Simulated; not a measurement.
How long does PBE0 take for Ge2SiH8?

Ge2SiH8 has 11 atoms, and is taken here with a charge of −1 and with spin multiplicity 2. A run at the PBE0-D4/def2-TZVPD level (223 basis functions) finished in 20 s, on 4 threads of an Arm Neoverse V1, building on an earlier run. Every run below took under a minute.

Neighbour distances: Ge–Ge 2.44 Å, Ge–Si 2.39 Å, Ge–H 1.55 to 1.56 Å, Si–H 1.51 Å. Single points, run with an electronic-structure code. Settings: def2-TZVPD (223 functions); unrestricted; no search from other starts; started from an earlier run. Each one ran with 4 threads of an Arm Neoverse V1.

Method     Energy (hartree)  Wall time
PBE-D4     −4447.49855       10 s
r²SCAN-D4  −4448.23677       39 s
PBE0-D4    −4447.63775       20 s

No ratio to PBE-D4 is drawn for r²SCAN-D4 or PBE0-D4, because of a start from an earlier run. The highest filled level lies above zero in at least one run, where the extra charge is then held only by the finite basis.

The PBE0-D4 run was launched with:
    dft run in.yaml --threads 4 --pin off --events-out ev --progress --plain --max-ram 3916MiB

Times are wall-clock times, each measured once on a shared host, where other jobs can slow it. The times of the program are those of a development build of December 2026. Results belong to these settings; their convergence is not shown here.
